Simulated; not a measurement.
# How long does PBE0 take for C2H6SeZn?

C2H6SeZn has 10 atoms, and is taken here with a charge of +1 and with spin multiplicity 2. A run at the PBE0-D4/def2-TZVP level (194 basis functions) needed 7.5 s, on 4 threads of an Intel Xeon Platinum 8259CL (Cascade Lake), building on an earlier run. Every run below took under a minute.

Neighbour distances: Zn–Se 2.31 Å, C–Se 1.99 Å, Zn–C 1.94 Å, C–H 1.11 Å. Single points, computed with an electronic-structure code. Settings: def2-TZVP (194 functions); unrestricted; no search from other starts; started from an earlier run. Each run used 4 threads of an Intel Xeon Platinum 8259CL (Cascade Lake).
- PBE-D4: 10 s; energy −4259.79004 hartree
- r²SCAN-D4: 9.0 s; energy −4260.45035 hartree
- PBE0-D4: 7.5 s; energy −4259.89721 hartree

No ratio to PBE-D4 is drawn for r²SCAN-D4 or PBE0-D4, because of a start from an earlier run.

The PBE0-D4 run was launched with `dft run in.yaml --threads 4 --pin off --events-out ev --progress --plain --max-ram 3916MiB`.

Times are wall-clock times, each measured once on a host shared with other jobs, which makes it rough. The times of the program are those of a development build of December 2026. Results belong to these settings; their convergence is not shown here.
